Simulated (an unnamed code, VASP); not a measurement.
# Sn4Se8 at 5 levels of theory: results, times and hardware

The system is a slab of composition Sn4Se8. A run at the HSE06 level (12 atoms, 6×6×1 k mesh) took 67 min in VASP, with 8 MPI ranks on an Intel Xeon Platinum 8488C (Sapphire Rapids).

Starting cell: 12 atoms, edges of 3.837, 3.837 and 62.413 Å, angles of 90°, 90° and 120°. Relaxations of the atoms and part of the cell, run with the unnamed code. Settings: a 12×12×1 k mesh; no spin polarisation. Hardware for each run: 16 threads of an Intel Xeon at 2.7 GHz.

| Method | Basis | Gap (eV) |
| --- | --- | --- |
| LDA | PAW, 420 eV | 0.42 |
| PBEsol | PAW, 420 eV | 0.60 |
| r²SCAN-D3(BJ) | PAW, 500 eV | 1.02 |

No ratio to LDA is drawn for r²SCAN-D3(BJ), since the runs differ in settings.

Another structure of this composition: 12 atoms, edges of 3.836, 3.836 and 39.464 Å, angles of 90°, 90° and 120°. Single points with forces, stress, bands on a path and fields on a grid, computed with VASP 6.6.1. Settings: plane waves to 520 eV with PAW (Se, Sn_d); a 6×6×1 k mesh; no spin polarisation. Each one ran with 8 MPI ranks on an Intel Xeon Platinum 8488C (Sapphire Rapids).

| Method | Gap (eV) | Largest force (eV/Å) | Wall time | Notes |
| --- | --- | --- | --- | --- |
| PBE-D3(BJ) | 0.63 | 0.019 | 99 s |  |
| HSE06 | 1.28 | 0.562 | 67 min | PRECFOCK = Fast |

At the same numerical settings on the same kind of machine, HSE06 took about 41 times as long as PBE-D3(BJ). From PBE-D3(BJ) to HSE06 the gap goes from 0.63 to 1.28 eV. The time of HSE06 includes a first step with PBE, which took 84 s.

Each step of the HSE06 run was launched with `mpirun -np 8 vasp_std > vasp.out`.

Times are wall-clock times, each measured once on a shared host, where other jobs can slow it. The unnamed code was a development build of December 2026. Gaps lie between the cell's highest filled and lowest empty level on the k mesh. The results hold for the settings shown, and need not be converged.
